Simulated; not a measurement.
# How long does r²SCAN take for CH4AlGeIn?

CH4AlGeIn has 8 atoms, and is taken here as neutral and with spin multiplicity 1. A run at the r²SCAN-D4/def2-SVP level (110 basis functions) finished in 2.5 s, on 2 threads of an Arm Neoverse V1. Every run below took under ten seconds.

Neighbour distances include: In–Ge 2.92 Å, In–Al 2.92 Å, Ge–C 1.78 Å, Al–C 2.03 Å. Single points, computed with an electronic-structure code. Each one ran with 2 threads of an Arm Neoverse V1.

| Method | Basis | Energy (hartree) | Wall time | Notes |
| --- | --- | --- | --- | --- |
| r²SCAN-D4 | def2-SVP (110 functions) | −2549.67263 | 2.5 s | no search from other starts; core potential |
| HF | STO-3G (63 functions) | −8013.20632 | 1.1 s |  |

No ratio is drawn from the two times, since the runs differ in settings.

The r²SCAN-D4/def2-SVP run was launched with `dft run input.yaml --threads 2 --pin off --max-ram 4350MiB --events-out events.jsonl --progress --plain --runs-dir runs`.

Times are wall-clock times, each measured once on a host shared with other jobs, which makes it rough. The program was a development build of December 2026, and later builds may differ in speed. Unless noted, its times include a search for a lower state from other starts. Results belong to these settings; their convergence is not shown here.
